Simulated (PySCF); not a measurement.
# Timings for C12H11P: KT3 and PBE0

C12H11P (SMILES c1ccc(Pc2ccccc2)cc1) has 24 atoms, and is taken here as neutral and with spin multiplicity 1. An NMR calculation at the PBE0/pcSseg-2 level (629 basis functions) finished in 61 s in PySCF, on 2 threads of an Arm Neoverse V1. Every run below took under five minutes.

Neighbour distances: C–P 1.84 Å, C–C 1.39 to 1.40 Å, P–H 1.43 Å, C–H 1.09 Å. NMR calculations, computed with PySCF 2.14.0 (with in-house routines). Settings: pcSseg-2 (629 functions); density fitting. Hardware for each run: 2 threads of an Arm Neoverse V1.

| Method | Mean C shielding (ppm) | Mean H shielding (ppm) | HOMO–LUMO gap (eV) | Wall time |
| --- | --- | --- | --- | --- |
| KT3 | 50.9 | 24.22 | 3.85 | 34 s |
| PBE0 | 41.9 | 23.83 | 5.60 | 61 s |

No cost ratio is given, since the runs differ in settings.

Times are wall-clock times, each measured once on a shared host, where other jobs can slow it. The results hold for the settings shown, and need not be converged.
